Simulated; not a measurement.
# Timings for SnSi2H3F: HF and r²SCAN

SnSi2H3F (SMILES F[Si](=[SiH2])[SnH]) has 7 atoms, and is taken here as neutral and with spin multiplicity 1. A run at the r²SCAN-D4/def2-SVP level (91 basis functions) needed 1.6 s, on 1 thread of an Intel Xeon 6975P-C (Granite Rapids).

Neighbour distances include: Sn–Si 2.47 Å, Si–Si 2.24 Å, Si–F 1.67 Å, Sn–H 1.80 Å. Single points, run with an electronic-structure code. Each run used 1 thread of an Intel Xeon 6975P-C (Granite Rapids).
- r²SCAN-D4 (def2-SVP, 91 functions; no search from other starts; core potential): 1.6 s; energy −894.62727 hartree, HOMO–LUMO gap 1.33 eV
- HF (STO-3G, 53 functions): 0.68 s; energy −6634.13403 hartree

No ratio is drawn from the two times, since the runs differ in settings.

The r²SCAN-D4/def2-SVP run was launched with `dft run input.yaml --threads 1 --pin off --max-ram 2610MiB --events-out events.jsonl --progress --plain --runs-dir runs`.

Times are wall-clock times, each measured once on a host shared with other jobs, which makes it rough. The times of the program are those of a development build of December 2026. Unless noted, its times include a search for a lower state from other starts. The results hold for the settings shown, and need not be converged.
